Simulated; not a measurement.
# The cost of calculations on Al46C2N48

The system is a supercell of composition Al46C2N48. A run at the HSE06 level (96 atoms, 1×1×1 shifted k mesh) finished in 60 s, on one NVIDIA H100 GPU and 2 threads of an AMD EPYC 7R13 (Zen 3).

Cell: 96 atoms, edges of 9.341, 10.787 and 9.967 Å, angles of 90°, 10.46 Å³ per atom. Single point with forces, populations and analysis of states, run with an electronic-structure code. Settings: plane waves to 420 eV with PAW; a 1×1×1 shifted k mesh; no spin polarisation; symmetry off. HSE06 took 60 s on one NVIDIA H100 GPU and 2 threads of an AMD EPYC 7R13 (Zen 3). Result: gap 1.47 eV, largest force 0.277 eV/Å.

Starting cell: 96 atoms, edges of 9.341, 10.787 and 9.967 Å, angles of 90°, 10.46 Å³ per atom. Its atoms' positions may differ from those above. Relaxation of the atoms, run with an electronic-structure code. Further output: populations. Settings: plane waves to 420 eV with PAW; a 1×1×1 shifted k mesh; no spin polarisation; symmetry off. PBEsol took 73 s on one NVIDIA H100 GPU and 2 threads of an AMD EPYC 7R13 (Zen 3). Result: gap 0.93 eV.

The HSE06 run was launched with `dft run in.yaml --threads 2 --pin off --max-ram 30400MiB --runs-dir r --events-out ev --progress --plain --backend cuda --devices 0, --max-vram 18GiB`.

Times are wall-clock times, each measured once on a shared host, where other jobs can slow it. Other jobs may have used the GPU too. The program was a development build of December 2026, and later builds may differ in speed. Gaps lie between the cell's highest filled and lowest empty level on the k mesh. Results belong to these settings; their convergence is not shown here.
